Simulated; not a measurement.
# Timings for NbPb31S32: PBEsol and HSE06

The system is a supercell of composition NbPb31S32 with a charge of +3 per cell. A run at the HSE06 level (64 atoms, 1×1×1 shifted k mesh) took 55 s, on one NVIDIA GB300 GPU and 8 threads of an Arm Neoverse V2. Every run below took under a minute.

Cell: 64 atoms, edges of 11.800 Å, angles of 90°, 25.67 Å³ per atom. Single point with forces, populations and analysis of states, run with an electronic-structure code. Settings: plane waves to 420 eV with PAW; a 1×1×1 shifted k mesh; no spin polarisation; symmetry off. HSE06 took 55 s on one NVIDIA GB300 GPU and 8 threads of an Arm Neoverse V2. Result: gap 1.55 eV, largest force 0.086 eV/Å.

Starting cell: 64 atoms, edges of 11.800 Å, angles of 90°, 25.67 Å³ per atom. Its atoms' positions may differ from those above. Relaxation of the atoms, run with an electronic-structure code. Further output: populations. Settings: plane waves to 420 eV with PAW; a 1×1×1 shifted k mesh; no spin polarisation; symmetry off. PBEsol took 13 s on one NVIDIA GB300 GPU and 8 threads of an Arm Neoverse V2. Result: gap 1.04 eV.

The HSE06 run was launched with `dft run in.yaml --threads 8 --pin off --max-ram 118750MiB --runs-dir r --events-out ev --progress --plain --backend cuda --devices 0,`.

Each time is the wall time of a single run on a shared host, where other jobs can slow it. Other jobs may have used the GPU too. The times of the program are those of a development build of December 2026. Gaps lie between the cell's highest filled and lowest empty level on the k mesh. Results belong to these settings; their convergence is not shown here.
